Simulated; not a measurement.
# How long does CCSDTQ take for GaAsH2?

GaAsH2 has 4 atoms, and is taken here as neutral and with spin multiplicity 5, which need not be its ground state. A run at the CCSDTQ/cc-pVDZ level (64 basis functions) needed 40 s, on one NVIDIA H100 GPU and 2 threads of an AMD EPYC 7R13 (Zen 3). Every run below took under a minute.

Neighbour distances: Ga–As 2.42 Å, Ga–H 1.57 Å. Single points, computed with an electronic-structure code.

| Method | Basis | Energy (hartree) | Correlation energy (hartree) | Wall time | Hardware | Notes |
| --- | --- | --- | --- | --- | --- | --- |
| BLYP | cc-pVTZ (114 functions) | −4161.93726 | – | 5.5 s | 1 × NVIDIA H100 + 2 threads, AMD EPYC 7R13 (Zen 3) | unrestricted |
| PBE | cc-pVTZ (114 functions) | −4161.19322 | – | 6.5 s | 1 × NVIDIA H100 + 2 threads, AMD EPYC 7R13 (Zen 3) | unrestricted |
| r²SCAN | cc-pVTZ (114 functions) | −4161.80662 | – | 7.5 s | 1 × NVIDIA H100 + 2 threads, AMD EPYC 7R13 (Zen 3) | unrestricted |
| HF | cc-pVTZ (114 functions) | −4158.55788 | – | 5.5 s | 1 thread, AMD EPYC 7R13 (Zen 3) | unrestricted |
| B3LYP | cc-pVTZ (114 functions) | −4161.91620 | – | 4.2 s | 1 × NVIDIA H100 + 2 threads, AMD EPYC 7R13 (Zen 3) | unrestricted |
| PBE0 | cc-pVTZ (114 functions) | −4161.30012 | – | 4.6 s | 1 × NVIDIA H100 + 2 threads, AMD EPYC 7R13 (Zen 3) | unrestricted |
| ωB97M-V | cc-pVTZ (114 functions) | −4161.58644 | – | 6.0 s | 1 × NVIDIA H100 + 2 threads, AMD EPYC 7R13 (Zen 3) | unrestricted |
| B2PLYP | cc-pVTZ (114 functions) | −4160.99018 | – | 3.9 s | 1 × NVIDIA H100 + 2 threads, AMD EPYC 7R13 (Zen 3) | 28 frozen orbitals; unrestricted |
| RPA@PBE | cc-pVTZ (114 functions) | −4158.85468 | −0.34517 | 7.5 s | 1 × NVIDIA H100 + 2 threads, AMD EPYC 7R13 (Zen 3) | 28 frozen orbitals; unrestricted |
| CCSD(T) | cc-pVTZ (114 functions) | −4158.75216 | −0.19428 | 9.5 s | 1 × NVIDIA H100 + 2 threads, AMD EPYC 7R13 (Zen 3) | 28 frozen orbitals; unrestricted |
| CCSDT(Q) | cc-pVTZ (114 functions) | −4158.75385 | −0.19597 | 15 s | 1 × NVIDIA H100 + 2 threads, AMD EPYC 7R13 (Zen 3) | 28 frozen orbitals; unrestricted |
| CCSDTQ | cc-pVDZ (64 functions) | −4158.57486 | −0.16543 | 40 s | 1 × NVIDIA H100 + 2 threads, AMD EPYC 7R13 (Zen 3) | 28 frozen orbitals; restricted open-shell |

No ratio to PBE/cc-pVTZ is drawn for the higher levels, because of different settings or searches for a lower state. CCSDT(Q)/cc-pVTZ lies 1.69 millihartree below CCSD(T)/cc-pVTZ. A busy host probably lengthened the run of CCSDTQ/cc-pVDZ.

The CCSDTQ/cc-pVDZ run was launched with `dft run in.yaml --threads 2 --pin off --events-out ev --progress --plain --max-ram 24576MiB --backend cuda --devices 0, --max-vram 18GiB`.

Times are wall-clock times, each measured once on a shared host, where other jobs can slow it. Other jobs may have used the GPU too. The times of the program are those of a development build of December 2026. Unless noted, its times include a search for a lower state from other starts. Results belong to these settings; their convergence is not shown here.
